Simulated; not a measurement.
# MnGa31As32: results and run times by method

The system is a supercell of composition MnGa31As32 with a charge of −1 per cell. A run at the HSE06 level (64 atoms, 1×1×1 shifted k mesh) took 98 s, on one NVIDIA GB300 GPU and 32 threads of an Arm Neoverse V2. Every run below took under five minutes.

Cell: 64 atoms, edges of 11.320 Å, angles of 90°, 22.67 Å³ per atom. Single points with forces, populations and analysis of states, computed with an electronic-structure code. Settings: a 1×1×1 shifted k mesh; spin-polarised; symmetry off. Each run used one NVIDIA GB300 GPU and 32 threads of an Arm Neoverse V2.

| Method | Basis | Gap (eV) | Largest force (eV/Å) | Net moment (μB) | Wall time |
| --- | --- | --- | --- | --- | --- |
| r²SCAN | PAW, 500 eV | 1.45 | 0.423 | 5.00 | 15 s |
| HSE06 | PAW, 420 eV | – | 0.651 | – | 98 s |

No ratio is drawn from the two times, since the runs differ in settings. At one k point in this cell, the results of HSE06 may be off.

The HSE06 run was launched with `dft run in.yaml --threads 32 --pin off --max-ram 171000MiB --runs-dir r --events-out ev --progress --plain --backend cuda --devices 0,`.

Each time is the wall time of a single run on a host shared with other jobs, which makes it rough. Other jobs may have used the GPU too. The program was a development build of December 2026, and later builds may differ in speed. With spin, its times can include a search for a lower state. Gaps lie between the cell's highest filled and lowest empty level on the k mesh. Results belong to these settings; their convergence is not shown here.
